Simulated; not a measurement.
# C5H8N2S: results and run times by method

C5H8N2S (SMILES CCc1nc(C)ns1) has 16 atoms, and is taken here as neutral and with spin multiplicity 1. A run at the CCSD(T)/def2-SVP level (156 basis functions) finished in 59 s, on 4 threads of an Arm Neoverse V1. Every run below took under five minutes.

Neighbour distances include: N–S 1.66 Å, C–S 1.73 Å, C–N 1.30 to 1.37 Å, C–C 1.49 to 1.52 Å. Single points, computed with an electronic-structure code. Each run used 4 threads of an Arm Neoverse V1.
- PBE0 (def2-SVPD, 231 functions; also forces): 8.7 s; energy −702.23273 hartree, HOMO–LUMO gap 6.51 eV, dipole 2.05 D
- MP2 (def2-TZVPP, 371 functions; 12 frozen orbitals): 14 s; energy −701.95618 hartree, correlation energy −1.40406 hartree
- CCSD(T) (def2-SVP, 156 functions; 12 frozen orbitals): 59 s; energy −701.31264 hartree, correlation energy −1.24663 hartree

No ratio to PBE0/def2-SVPD is drawn for MP2/def2-TZVPP or CCSD(T)/def2-SVP, since the runs differ in settings.

Another geometry was used too. Neighbour distances include: N–S 1.63 Å, C–S 1.75 Å, C–N 1.29 to 1.35 Å, C–C 1.48 to 1.53 Å. Single point, computed with an electronic-structure code. Settings: def2-SVP (156 functions); no search from other starts. r²SCAN-D4 took 2.6 s on 4 threads of an Arm Neoverse V1. Result: energy −702.49905 hartree.

The CCSD(T)/def2-SVP run was launched with `dft run input.yaml --threads 4 --pin off --max-ram 7830MiB --events-out events.jsonl --progress --plain --runs-dir runs`.

Each time is the wall time of a single run on a shared host, where other jobs can slow it. The program was a development build of December 2026, and later builds may differ in speed. Unless noted, its times include a search for a lower state from other starts. The results hold for the settings shown, and need not be converged.
